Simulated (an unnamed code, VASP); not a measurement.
What r²SCAN cost for Cs2TcF6

The system is a crystal of composition Cs2TcF6. A relaxation of cell and atoms at the r²SCAN level (9 atoms, 6×6×7 k mesh) needed 31 s in the unnamed code, on 4 threads of an Intel Xeon Platinum 8488C (Sapphire Rapids).

Starting cell: 9 atoms, space group P-3m1, edges of 6.240, 6.240 and 4.980 Å, angles of 90°, 90° and 120°, 18.66 Å³ per atom. Relaxation of cell and atoms, run with the unnamed code. Settings: plane waves to 500 eV with PAW (an earlier set); a 6×6×7 k mesh; no spin polarisation. r²SCAN took 31 s on 4 threads of an Intel Xeon Platinum 8488C (Sapphire Rapids). Result: relaxed volume 18.72 Å³/atom, no gap.

The cell is the same as at the start above. Single point with forces, stress, populations and fields on a grid, run with VASP 6.6.1. Settings: plane waves to 600 eV with PAW (Cs_sv, F, Tc_pv); a 4×4×4 k mesh; spin-polarised; LDA. Result: gap 1.31 eV, pressure −2.9 GPa, largest force 0.057 eV/Å, net moment 3.00 μB.

The r²SCAN run was launched with:
    dft run input.yaml --threads 4 --pin off --max-ram 10240MiB --backend cpu --events-out ev --progress --plain --runs-dir out

Times are wall-clock times, each measured once on a host shared with other jobs, which makes it rough. The unnamed code was a development build of December 2026, and later builds may differ in speed. Gaps are read on the k mesh, which can miss the band edges. Results belong to these settings; their convergence is not shown here.
